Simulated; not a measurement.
# How long does HSE06 take for MgS2?

The system is a crystal of composition MgS2. A run at the HSE06 level (6 atoms, 6×6×2 k mesh) needed 62 s, on 4 threads of an Arm Neoverse N1.

Cell: 6 atoms, space group P6_3/mmc, edges of 3.939, 3.939 and 9.159 Å, angles of 90°, 90° and 120°, 20.51 Å³ per atom. Single points with forces and stress, run with an electronic-structure code. Settings: no spin polarisation.

| Method | Basis | k mesh | Gap (eV) | Pressure (GPa) | Largest force (eV/Å) | Wall time | Hardware | Notes |
| --- | --- | --- | --- | --- | --- | --- | --- | --- |
| PBE | PAW, 420 eV | 12×12×4 | 0.92 | 1.4 | 0.195 | 11 s | 4 threads, Arm Neoverse V2 | also bands on a path |
| PBEsol | PAW, 420 eV | 6×6×2 | 0.83 | −0.6 | 0.171 | 3.2 s | 4 threads, Arm Neoverse N1 |  |
| r²SCAN | PAW, 500 eV | 6×6×2 | 1.33 | 0.0 | 0.002 | 9.6 s | 2 threads, Arm Neoverse V1 |  |
| HSE06 | PAW, 420 eV | 6×6×2 | 2.01 | −0.3 | 0.151 | 62 s | 4 threads, Arm Neoverse N1 |  |
| PBE0 | PAW, 420 eV | 6×6×2 | 2.72 | −0.4 | 0.182 | 70 s | 4 threads, Intel Xeon Platinum 8375C (Ice Lake) | also bands on a path |

With matching settings and hardware, HSE06 took about 19 times as long as PBEsol. No ratio to PBEsol is drawn for r²SCAN or PBE0, since the runs differ in hardware and settings. The gap is 1.18 eV wider with HSE06 than with PBEsol.

Starting cell: 6 atoms, space group P6_3/mmc, edges of 3.979, 3.979 and 9.173 Å, angles of 90°, 90° and 120°, 20.96 Å³ per atom. Relaxations of cell and atoms, run with an electronic-structure code. Settings: a 6×6×4 k mesh; no spin polarisation. Each run used 4 threads of an Intel Xeon Platinum 8375C (Ice Lake).

| Method | Basis | Relaxed volume (Å³/atom) | Gap (eV) | Wall time | Notes |
| --- | --- | --- | --- | --- | --- |
| LDA | PAW, 420 eV | 19.65 | 0.85 | 8.5 s | also fields on a grid |
| r²SCAN | PAW, 500 eV | 20.51 | 1.33 | 26 s |  |

No ratio is drawn from the two times, since the runs differ in settings.

The HSE06 run was launched with `dft run input.yaml --threads 4 --pin off --max-ram 4608MiB --backend cpu --events-out ev --progress --plain --runs-dir out`.

Times are wall-clock times, each measured once on a shared host, where other jobs can slow it. The program was a development build of December 2026, and later builds may differ in speed. Gaps are read on the k mesh, which can miss the band edges. The results hold for the settings shown, and need not be converged.
